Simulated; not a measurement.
# The cost of calculations on CuB

CuB has 2 atoms, and is taken here with a charge of +1 and with spin multiplicity 2. A run at the CCSDT(Q)/def2-TZVPP level (95 basis functions) finished in 26 s, on one NVIDIA H100 GPU and 2 threads of an AMD EPYC 7R13 (Zen 3). Every run below took under a minute.

Neighbour distances: Cu–B 1.89 Å. Single points, computed with an electronic-structure code. Settings: def2-TZVPP (95 functions); unrestricted.

| Method | Energy (hartree) | Correlation energy (hartree) | Wall time | Hardware | Notes |
| --- | --- | --- | --- | --- | --- |
| PBE | −1664.66861 | – | 1.7 s | 1 × NVIDIA H100 + 2 threads, AMD EPYC 7R13 (Zen 3) |  |
| revPBE | −1664.85536 | – | 4.2 s | 1 × NVIDIA H100 + 2 threads, AMD EPYC 7R13 (Zen 3) |  |
| r²SCAN | −1664.92120 | – | 1.8 s | 1 × NVIDIA H100 + 2 threads, AMD EPYC 7R13 (Zen 3) | also forces |
| HF | −1663.25033 | – | 6.0 s | 1 thread, AMD EPYC 7R13 (Zen 3) |  |
| B3LYP | −1665.00226 | – | 1.5 s | 1 × NVIDIA H100 + 2 threads, AMD EPYC 7R13 (Zen 3) |  |
| PBE0 | −1664.66688 | – | 1.6 s | 1 × NVIDIA H100 + 2 threads, AMD EPYC 7R13 (Zen 3) | also forces |
| ωB97M-V | −1664.85179 | – | 2.1 s | 1 × NVIDIA H100 + 2 threads, AMD EPYC 7R13 (Zen 3) | also forces |
| B2PLYP | −1664.65013 | – | 2.7 s | 1 × NVIDIA H100 + 2 threads, AMD EPYC 7R13 (Zen 3) | 10 frozen orbitals |
| RPA@PBE | −1663.92017 | −0.73652 | 5.5 s | 1 × NVIDIA H100 + 2 threads, AMD EPYC 7R13 (Zen 3) | 10 frozen orbitals |
| CCSD(T) | −1663.75985 | −0.50951 | 9.0 s | 1 × NVIDIA H100 + 2 threads, AMD EPYC 7R13 (Zen 3) | 10 frozen orbitals; also forces |
| CCSDT(Q) | −1663.76026 | −0.50992 | 26 s | 1 × NVIDIA H100 + 2 threads, AMD EPYC 7R13 (Zen 3) | 10 frozen orbitals |

No ratio to PBE is drawn for the higher levels, because of different settings or searches for a lower state. CCSDT(Q) lies 0.41 millihartree below CCSD(T).

The CCSDT(Q) run was launched with `dft run in.yaml --threads 2 --pin off --events-out ev --progress --plain --max-ram 15360MiB --backend cuda --devices 0, --max-vram 18GiB`.

Times are wall-clock times, each measured once on a shared host, where other jobs can slow it. Other jobs may have used the GPU too. The program was a development build of December 2026, and later builds may differ in speed. Unless noted, its times include a search for a lower state from other starts. Results belong to these settings; their convergence is not shown here.
